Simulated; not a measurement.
# Timings for ZnSiNH4: HF and r²SCAN

ZnSiNH4 has 7 atoms, and is taken here with a charge of +1 and with spin multiplicity 3, which need not be its ground state. A run at the r²SCAN-D4/def2-SVP level (83 basis functions) needed 4.2 s, on 1 thread of an Intel Xeon Platinum 8259CL (Cascade Lake).

Neighbour distances: Zn–N 2.21 Å, Si–N 1.84 Å, Si–H 1.46 Å, N–H 1.02 Å. Single points, run with an electronic-structure code. Settings: unrestricted. Each one ran with 1 thread of an Intel Xeon Platinum 8259CL (Cascade Lake).

| Method | Basis | Energy (hartree) | Wall time | Notes |
| --- | --- | --- | --- | --- |
| r²SCAN-D4 | def2-SVP (83 functions) | −2125.27925 | 4.2 s | no search from other starts |
| HF | STO-3G (36 functions) | −2098.98157 | 13 s |  |

No ratio is drawn from the two times, since the runs differ in settings. ⟨S²⟩ of the unrestricted determinant reaches 2.93, against 2.00 for a pure spin state.

The r²SCAN-D4/def2-SVP run was launched with `dft run input.yaml --threads 1 --pin off --max-ram 2610MiB --events-out events.jsonl --progress --plain --runs-dir runs`.

Times are wall-clock times, each measured once on a shared host, where other jobs can slow it. The times of the program are those of a development build of December 2026. Unless noted, its times include a search for a lower state from other starts. The results hold for the settings shown, and need not be converged.
